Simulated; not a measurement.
# Timings for La4Co2Sn5: PBE and r²SCAN

The system is a crystal of composition La4Co2Sn5. A relaxation of cell and atoms at the r²SCAN level (11 atoms, 8×8×4 k mesh) finished in 13 min, on 8 threads of an Arm Neoverse V2.

Starting cell: 11 atoms, space group C2/m, edges of 7.559, 7.559 and 11.195 Å, angles of 126°, 126° and 35.9°, 26.79 Å³ per atom. Relaxations of cell and atoms, run with an electronic-structure code. Further output: populations. Settings: an 8×8×4 k mesh; spin-polarised. Hardware for each run: 8 threads of an Arm Neoverse V2.
- PBE (plane waves to 420 eV with PAW): 7.0 min; relaxed volume 26.33 Å³/atom, no gap, net moment 1.15 μB
- r²SCAN (plane waves to 500 eV with PAW; also fields on a grid): 13 min; relaxed volume 26.80 Å³/atom, no gap, net moment 3.25 μB

No ratio is drawn from the two times, since the runs differ in settings.

The r²SCAN run was launched with `dft run input.yaml --threads 8 --pin off --max-ram 14336MiB --backend cpu --events-out ev --progress --plain --runs-dir out`.

Each time is the wall time of a single run on a host shared with other jobs, which makes it rough. The times of the program are those of a development build of December 2026. Some runs may not have reached the lowest state. The results hold for the settings shown, and need not be converged.
